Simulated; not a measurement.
C5H9F3Mo: results and run times by method

C5H9F3Mo has 18 atoms, and is taken here with a charge of −1 and with spin multiplicity 2. A run at the PBE0-D4/def2-SVP level (188 basis functions) finished in 14 s, on 4 threads of an Intel Xeon 6975P-C (Granite Rapids). Every run below took under a minute.

Neighbour distances: Mo–F 1.87 Å, Mo–C 1.73 Å, C–C 1.49 to 1.55 Å, C–H 1.11 Å. Single points, computed with an electronic-structure code. Settings: def2-SVP (188 functions); unrestricted; no search from other starts; core potential. Each run used 4 threads of an Intel Xeon 6975P-C (Granite Rapids).

Method   Energy (hartree)  Wall time  Notes
BLYP-D4  −563.30119        20 s       started from an earlier run
PBE-D4   −562.92480        11 s       started from an earlier run
PBE0-D4  −562.89883        14 s

No ratio to PBE-D4 is drawn for PBE0-D4, since the runs differ in settings. The highest filled level lies above zero in at least one run, where the extra charge is then held only by the finite basis.

The PBE0-D4 run was launched with:
    dft run in.yaml --threads 4 --pin off --events-out ev --progress --plain --max-ram 4787MiB

Times are wall-clock times, each measured once on a host shared with other jobs, which makes it rough. The times of the program are those of a development build of December 2026. The results hold for the settings shown, and need not be converged.
